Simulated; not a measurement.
# C4H9FO2: results and run times by method

C4H9FO2 (SMILES CCOC(F)CO) has 16 atoms, and is taken here as neutral and with spin multiplicity 1. A run at the CCSD(T)/def2-SVP level (143 basis functions) needed 40 s, on 4 threads of an Arm Neoverse V1. Every run below took under a minute.

Neighbour distances include: C–F 1.37 Å, C–O 1.37 to 1.42 Å, C–C 1.51 Å, O–H 0.97 Å. Single points, run with an electronic-structure code. Each one ran with 4 threads of an Arm Neoverse V1.
- MP2 (def2-TZVPP, 343 functions; 7 frozen orbitals): 14 s; energy −407.44938 hartree, correlation energy −1.41090 hartree
- CCSD(T) (def2-SVP, 143 functions; 7 frozen orbitals): 40 s; energy −406.76303 hartree, correlation energy −1.20553 hartree

No cost ratio is given, since the runs differ in settings.

Another geometry was used too. Neighbour distances include: C–F 1.40 Å, C–O 1.36 to 1.43 Å, C–C 1.52 to 1.53 Å, O–H 0.97 Å. Single point, computed with an electronic-structure code. Settings: def2-SVP (143 functions); no search from other starts. r²SCAN-D4 took 2.2 s on 4 threads of an Arm Neoverse V1. Result: energy −407.59741 hartree.

The CCSD(T)/def2-SVP run was launched with `dft run input.yaml --threads 4 --pin off --max-ram 7830MiB --events-out events.jsonl --progress --plain --runs-dir runs`.

Times are wall-clock times, each measured once on a shared host, where other jobs can slow it. The program was a development build of December 2026, and later builds may differ in speed. Unless noted, its times include a search for a lower state from other starts. The results hold for the settings shown, and need not be converged.
